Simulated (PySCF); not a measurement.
The cost of calculations on C2H12BNPSi

C2H12BNPSi (SMILES B[PH2+][SiH2]N(C)C) has 18 atoms, and is taken here with a charge of +1 and with spin multiplicity 1. An NMR calculation at the PBE0/pcSseg-1 level (176 basis functions) finished in 42 s in PySCF, on 1 thread of an Arm Neoverse V1. Every run below took under five minutes.

Neighbour distances include: Si–P 2.35 Å, Si–N 1.70 Å, B–P 1.86 Å, C–N 1.45 to 1.46 Å. NMR calculations with field gradients and a triplet excitation, computed with PySCF 2.14.0 (with in-house routines). Settings: density fitting.

Method  Basis                     Mean C shielding (ppm)  Mean H shielding (ppm)  HOMO–LUMO gap (eV)  Wall time  Hardware                   Notes
B97-D   STO-3G (50 functions)     189.9                   29.38                   1.37                12 s       1 thread, Arm Neoverse V1
KT2     pcSseg-1 (176 functions)  139.8                   26.67                   1.21                59 s       1 thread, Arm Neoverse N1
PBE0    pcSseg-1 (176 functions)  144.2                   26.90                   3.34                42 s       1 thread, Arm Neoverse V1  also fields on a grid

No ratio to B97-D/STO-3G is drawn for PBE0/pcSseg-1, since the runs differ in settings.

Times are wall-clock times, each measured once on a host shared with other jobs, which makes it rough. The results hold for the settings shown, and need not be converged.
